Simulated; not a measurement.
# How long does PBE0 take for GaAlSiH5F?

GaAlSiH5F has 9 atoms, and is taken here as neutral and with spin multiplicity 3, which need not be its ground state. A run at the PBE0/def2-TZVPD level (225 basis functions) finished in 12 s, on 2 threads of an Intel Xeon 6975P-C (Granite Rapids). Every run below took under a minute.

Neighbour distances include: Ga–Al 2.92 Å, Ga–F 2.09 Å, Al–Si 2.45 Å, Al–F 1.82 Å. Single point, run with an electronic-structure code. Settings: def2-TZVPD (225 functions); unrestricted. PBE0 took 12 s on 2 threads of an Intel Xeon 6975P-C (Granite Rapids). Result: energy −2559.04782 hartree.

Another geometry was used too. Neighbour distances include: Ga–Al 2.83 Å, Ga–F 2.18 Å, Al–Si 2.40 Å, Al–F 1.80 Å. Single point, run with an electronic-structure code. Settings: def2-SVP (107 functions); unrestricted; no search from other starts. r²SCAN-D4 took 5.4 s on 2 threads of an Intel Xeon 6975P-C (Granite Rapids). Result: energy −2558.93592 hartree.

The PBE0/def2-TZVPD run was launched with `dft run input.yaml --threads 2 --pin off --max-ram 4350MiB --events-out events.jsonl --progress --plain --runs-dir runs`.

Times are wall-clock times, each measured once on a host shared with other jobs, which makes it rough. The times of the program are those of a development build of December 2026. Unless noted, its times include a search for a lower state from other starts. The results hold for the settings shown, and need not be converged.
